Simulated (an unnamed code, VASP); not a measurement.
# BPb at 2 levels of theory: results, times and hardware

The system is a crystal of composition BPb. A relaxation of cell and atoms at the r²SCAN level (2 atoms, 8×8×8 k mesh) took 24 s in the unnamed code, on 1 thread of an Arm Neoverse V1.

Starting cell: 2 atoms, space group F-43m, edges of 3.369 Å, angles of 60°, 13.51 Å³ per atom. Relaxation of cell and atoms, run with the unnamed code. Settings: plane waves to 500 eV with PAW; an 8×8×8 k mesh; no spin polarisation. r²SCAN took 24 s on 1 thread of an Arm Neoverse V1. Result: relaxed volume 20.44 Å³/atom, no gap.

Another cell: 2 atoms, space group F-43m, edges of 3.839 Å, angles of 60°, 20.00 Å³ per atom. Single point, run with VASP 6.6.1. Settings: plane waves to 500 eV with PAW (B, Pb_d); an 8×8×8 k mesh; no spin polarisation; PBEsol. Result: no gap, pressure 0.1 GPa.

The r²SCAN run was launched with `dft run input.yaml --threads 1 --pin off --max-ram 2560MiB --backend cpu --events-out ev --progress --plain --runs-dir out`.

Times are wall-clock times, each measured once on a shared host, where other jobs can slow it. The times of the unnamed code are those of a development build of December 2026. The results hold for the settings shown, and need not be converged.
